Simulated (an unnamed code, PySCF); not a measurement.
# The cost of calculations on C4H8N

C4H8N (SMILES CCC#[N+]C) has 13 atoms, and is taken here with a charge of +1 and with spin multiplicity 1. A run at the CCSD(T)/def2-SVP level (110 basis functions) took 9.3 s in the unnamed code, on 2 threads of an Intel Xeon at 2.7 GHz.

Neighbour distances: C–N 1.15 to 1.43 Å, C–C 1.45 to 1.54 Å, C–H 1.10 to 1.11 Å. Single points, computed with the unnamed code. Hardware for each run: 2 threads of an Intel Xeon at 2.7 GHz.
- MP2 (def2-TZVPP, 267 functions; 5 frozen orbitals): 5.7 s; energy −211.25961 hartree, correlation energy −0.84946 hartree
- CCSD(T) (def2-SVP, 110 functions; 5 frozen orbitals): 9.3 s; energy −210.95380 hartree, correlation energy −0.77822 hartree

No ratio is drawn from the two times, since the runs differ in settings.

Another geometry was used too. Neighbour distances: C–N 1.15 to 1.38 Å, C–C 1.41 to 1.54 Å, C–H 1.09 to 1.10 Å. TDDFT calculation with polarisability, computed with PySCF 2.14.0 (with in-house routines). Settings: def2-SVPD (164 functions); density fitting; PBE0 (6 singlets and 2 triplets). Result: lowest singlet excitation 7.22 eV, HOMO–LUMO gap 9.06 eV.

Neighbour distances: C–N 1.15 to 1.38 Å, C–C 1.41 to 1.54 Å, C–H 1.09 to 1.10 Å. Single point, computed with the unnamed code. Settings: def2-SVP (110 functions); no search from other starts. r²SCAN-D4 took 1.3 s on 2 threads of an Intel Xeon at 2.7 GHz. Result: energy −211.42212 hartree.

The CCSD(T)/def2-SVP run was launched with `dft run input.yaml --threads 2 --pin off --max-ram 4350MiB --events-out events.jsonl --progress --plain --runs-dir runs`.

Each time is the wall time of a single run on a host shared with other jobs, which makes it rough. The times of the unnamed code are those of a development build of December 2026. Unless noted, its times include a search for a lower state from other starts. The results hold for the settings shown, and need not be converged.
